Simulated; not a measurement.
# Timings for C4H7B: r²SCAN and PBE0

C4H7B (SMILES BC#CCC) has 12 atoms, and is taken here as neutral and with spin multiplicity 3, which need not be its ground state. A run at the PBE0/def2-TZVPD level (248 basis functions) needed 48 s, on 2 threads of an AMD EPYC (Zen 3). Every run below took under a minute.

Neighbour distances: C–C 1.23 to 1.54 Å, B–C 1.50 Å, C–H 1.10 to 1.11 Å, B–H 1.21 Å. Single point, run with an electronic-structure code. Settings: def2-TZVPD (248 functions); unrestricted. PBE0 took 48 s on 2 threads of an AMD EPYC (Zen 3). Result: energy −181.11949 hartree.

Another geometry was used too. Neighbour distances: C–C 1.21 to 1.53 Å, B–C 1.49 Å, C–H 1.09 to 1.10 Å, B–H 1.17 Å. Single point, run with an electronic-structure code. Settings: def2-SVP (105 functions); unrestricted; no search from other starts. r²SCAN-D4 took 6.6 s on 2 threads of an AMD EPYC (Zen 3). Result: energy −181.03900 hartree.

The PBE0/def2-TZVPD run was launched with `dft run input.yaml --threads 2 --pin off --max-ram 5220MiB --events-out events.jsonl --progress --plain --runs-dir runs`.

Times are wall-clock times, each measured once on a host shared with other jobs, which makes it rough. The times of the program are those of a development build of December 2026. Unless noted, its times include a search for a lower state from other starts. Results belong to these settings; their convergence is not shown here.
